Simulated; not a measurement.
# The cost of calculations on C6H8N2

C6H8N2 (SMILES C=C1C=CC(N)=CN1) has 16 atoms, and is taken here as neutral and with spin multiplicity 1. A run at the CCSD(T)/def2-SVP level (152 basis functions) took 93 s, on 2 threads of an Arm Neoverse V2. Every run below took under five minutes.

Neighbour distances: C–N 1.38 to 1.40 Å, C–C 1.36 to 1.45 Å, N–H 1.01 to 1.02 Å, C–H 1.09 to 1.10 Å. Single points, computed with an electronic-structure code. Hardware for each run: 2 threads of an Arm Neoverse V2.

| Method | Basis | Energy (hartree) | Correlation energy (hartree) | Wall time | Notes |
| --- | --- | --- | --- | --- | --- |
| MP2 | def2-TZVPP (360 functions) | −342.21017 | −1.37001 | 25 s | 8 frozen orbitals |
| CCSD(T) | def2-SVP (152 functions) | −341.68480 | −1.22308 | 93 s | 8 frozen orbitals |

No cost ratio is given, since the runs differ in settings.

Another geometry was used too. Neighbour distances: C–N 1.37 to 1.40 Å, C–C 1.34 to 1.44 Å, N–H 1.01 Å, C–H 1.07 to 1.08 Å. Single point, run with an electronic-structure code. Settings: def2-SVP (152 functions); no search from other starts. r²SCAN-D4 took 4.5 s on 2 threads of an Arm Neoverse V2. Result: energy −342.47023 hartree, HOMO–LUMO gap 2.20 eV.

The CCSD(T)/def2-SVP run was launched with `dft run input.yaml --threads 2 --pin off --max-ram 5220MiB --events-out events.jsonl --progress --plain --runs-dir runs`.

Each time is the wall time of a single run on a host shared with other jobs, which makes it rough. The program was a development build of December 2026, and later builds may differ in speed. Unless noted, its times include a search for a lower state from other starts. The results hold for the settings shown, and need not be converged.
